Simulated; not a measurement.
# Timings for Ti5Ga3: PBE and r²SCAN

The system is a crystal of composition Ti5Ga3. A run at the r²SCAN level (8 atoms, 8×8×4 k mesh) finished in 44 s, on 1 thread of an Arm Neoverse V2. Every run below took under a minute.

Cell: 8 atoms, space group P4/mmm, edges of 4.002, 4.002 and 8.035 Å, angles of 90°, 16.08 Å³ per atom. Single points with forces and stress, computed with an electronic-structure code. Settings: no spin polarisation. Each one ran with 1 thread of an Arm Neoverse V2.

| Method | Basis | k mesh | Gap (eV) | Pressure (GPa) | Largest force (eV/Å) | Wall time |
| --- | --- | --- | --- | --- | --- | --- |
| PBE | PAW, 420 eV | 6×6×4 | none | 0.1 | 0.007 | 14 s |
| r²SCAN | PAW, 500 eV | 8×8×4 | none | −1.9 | 0.062 | 44 s |

No cost ratio is given, since the runs differ in settings.

The r²SCAN run was launched with `dft run input.yaml --threads 1 --pin off --max-ram 2560MiB --backend cpu --events-out ev --progress --plain --runs-dir out`.

Each time is the wall time of a single run on a shared host, where other jobs can slow it. The program was a development build of December 2026, and later builds may differ in speed. Results belong to these settings; their convergence is not shown here.
